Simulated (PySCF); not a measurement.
# The cost of calculations on NdHO2

NdHO2 has 4 atoms, and is taken here with a charge of +1 and with spin multiplicity 1. A run at the r²SCAN level (63 basis functions) took 2.5 s in PySCF, on 2 threads of an Arm Neoverse V2, building on an earlier run. Every run below took under ten seconds.

Neighbour distances: Nd–O 1.79 to 1.98 Å, Nd–H 2.84 Å, O–H 0.97 Å. Single points with forces, run with PySCF 2.14.0. Settings: Nd lcecp-2-SVP with ECP48, O def2-SVP, H def2-SVP (63 functions); density fitting; 2 f electrons in the core, outside the multiplicity; started from an earlier run. Each run used 2 threads of an Arm Neoverse V2.
- BP86: 2.0 s; energy −190.81998 hartree, HOMO–LUMO gap 3.99 eV
- r²SCAN: 2.5 s; energy −190.68132 hartree, HOMO–LUMO gap 4.52 eV

No ratio is drawn from the two times, because of a start from an earlier run.

The r²SCAN run was launched with `OMP_NUM_THREADS=2 python run.py`.

Times are wall-clock times, each measured once on a host shared with other jobs, which makes it rough. The results hold for the settings shown, and need not be converged.
